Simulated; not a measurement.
# The cost of calculations on C4H5N3S

C4H5N3S (SMILES CC(=S)c1nc[nH]n1) has 13 atoms, and is taken here as neutral and with spin multiplicity 1. A run at the CCSD(T)/def2-SVP level (141 basis functions) finished in 28 s, on 4 threads of an Arm Neoverse V2. Every run below took under a minute.

Neighbour distances include: C–S 1.65 Å, N–N 1.34 Å, C–N 1.32 to 1.38 Å, C–C 1.47 to 1.50 Å. Single points, run with an electronic-structure code. Each run used 4 threads of an Arm Neoverse V2.
- MP2 (def2-TZVPP, 329 functions; 12 frozen orbitals): 11 s; energy −716.76173 hartree, correlation energy −1.41630 hartree
- CCSD(T) (def2-SVP, 141 functions; 12 frozen orbitals): 28 s; energy −716.09038 hartree, correlation energy −1.24132 hartree

No ratio is drawn from the two times, since the runs differ in settings.

Another geometry was used too. Neighbour distances include: C–S 1.63 Å, N–N 1.33 Å, C–N 1.30 to 1.36 Å, C–C 1.44 to 1.49 Å. Single point, computed with an electronic-structure code. Settings: def2-SVP (141 functions); no search from other starts. r²SCAN-D4 took 1.7 s on 4 threads of an Arm Neoverse V2. Result: energy −717.29470 hartree.

The CCSD(T)/def2-SVP run was launched with `dft run input.yaml --threads 4 --pin off --max-ram 7830MiB --events-out events.jsonl --progress --plain --runs-dir runs`.

Times are wall-clock times, each measured once on a shared host, where other jobs can slow it. The program was a development build of December 2026, and later builds may differ in speed. Unless noted, its times include a search for a lower state from other starts. Results belong to these settings; their convergence is not shown here.
